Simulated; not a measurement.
# Timings for K2LiYBr6: PBE and r²SCAN

The system is a crystal of composition K2LiYBr6. A run at the r²SCAN level (10 atoms, 4×4×4 k mesh) needed 40 s, on 2 threads of an Arm Neoverse V1.

Cell: 10 atoms, space group Fm-3m, edges of 7.797 Å, angles of 60°, 33.52 Å³ per atom. Single points with forces and stress, computed with an electronic-structure code. Settings: a 4×4×4 k mesh; no spin polarisation.
- PBE (plane waves to 420 eV with PAW): 3.6 s on 2 threads of an Arm Neoverse V2; gap 4.05 eV, pressure −0.1 GPa, largest force 0.040 eV/Å
- r²SCAN (plane waves to 500 eV with PAW; also Bader charges and fields on a grid): 40 s on 2 threads of an Arm Neoverse V1; gap 4.57 eV, pressure −0.7 GPa, largest force 0.066 eV/Å

No ratio is drawn from the two times, since the runs differ in hardware and settings.

The r²SCAN run was launched with `dft run input.yaml --threads 2 --pin off --max-ram 4096MiB --backend cpu --events-out ev --progress --plain --runs-dir out`.

Each time is the wall time of a single run on a host shared with other jobs, which makes it rough. The times of the program are those of a development build of December 2026. Gaps are read on the k mesh, which can miss the band edges. Results belong to these settings; their convergence is not shown here.
